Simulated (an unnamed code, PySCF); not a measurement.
# How long does PBE0 take for C3H7GeNO2?

C3H7GeNO2 (SMILES C[O][GeH]([C]#N)[O]C) has 14 atoms, and is taken here as neutral and with spin multiplicity 1. An NMR calculation at the PBE0/pcSseg-1 level (178 basis functions) took 18 s in PySCF, on 1 thread of an Arm Neoverse V2.

Neighbour distances include: Ge–O 1.73 to 1.75 Å, Ge–C 1.93 Å, C–O 1.41 to 1.42 Å, C–N 1.14 Å. Single points, computed with the unnamed code. Each one ran with 2 threads of an Intel Xeon at 2.7 GHz.

| Method | Basis | Energy (hartree) | Notes |
| --- | --- | --- | --- |
| r²SCAN-D4 | def2-SVP (151 functions) | −2400.03651 | no search from other starts |
| HF | STO-3G (55 functions) | −2369.50372 |  |

Another geometry was used too. Neighbour distances include: Ge–O 1.73 Å, Ge–C 1.95 Å, C–O 1.41 to 1.42 Å, C–N 1.14 Å. NMR calculation, run with PySCF 2.14.0 (with in-house routines). Settings: pcSseg-1 (178 functions); density fitting. PBE0 took 18 s on 1 thread of an Arm Neoverse V2. Result: mean C shielding 109.3 ppm, mean H shielding 27.49 ppm, HOMO–LUMO gap 7.68 eV.

The r²SCAN-D4/def2-SVP run was launched with `dft run input.yaml --threads 2 --pin off --max-ram 5220MiB --events-out events.jsonl --progress --plain --runs-dir runs`.

Each time is the wall time of a single run on a shared host, where other jobs can slow it. Results belong to these settings; their convergence is not shown here.
